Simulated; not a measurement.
# What PBE0 and CCSD(T) cost for GeN2H5Cl

GeN2H5Cl (SMILES [NH]=[GeH-]([NH3+])[Cl]) has 9 atoms, and is taken here as neutral and with spin multiplicity 1. A run at the CCSD(T)/def2-SVP level (103 basis functions) needed 9.3 s, on 2 threads of an Arm Neoverse V1. Every run below took under ten seconds.

Neighbour distances: Ge–Cl 2.25 Å, Ge–N 1.72 to 2.07 Å, Ge–H 1.55 Å, N–H 1.02 to 1.03 Å. Single points, run with an electronic-structure code. Each run used 2 threads of an Arm Neoverse V1.

| Method | Basis | Energy (hartree) | Correlation energy (hartree) | HOMO–LUMO gap (eV) | Dipole (D) | Wall time | Notes |
| --- | --- | --- | --- | --- | --- | --- | --- |
| PBE0 | def2-TZVPD (219 functions) | −2649.25472 | – | 5.39 | 4.85 | 8.7 s | also forces |
| MP2 | def2-TZVPP (222 functions) | −2647.63682 | −0.89186 | – | – | 5.1 s | 16 frozen orbitals |
| CCSD(T) | def2-SVP (103 functions) | −2646.95108 | −0.77125 | – | – | 9.3 s | 16 frozen orbitals |

No ratio to PBE0/def2-TZVPD is drawn for MP2/def2-TZVPP or CCSD(T)/def2-SVP, since the runs differ in settings.

The CCSD(T)/def2-SVP run was launched with `dft run input.yaml --threads 2 --pin off --max-ram 4350MiB --events-out events.jsonl --progress --plain --runs-dir runs`.

Each time is the wall time of a single run on a host shared with other jobs, which makes it rough. The program was a development build of December 2026, and later builds may differ in speed. Unless noted, its times include a search for a lower state from other starts. Results belong to these settings; their convergence is not shown here.
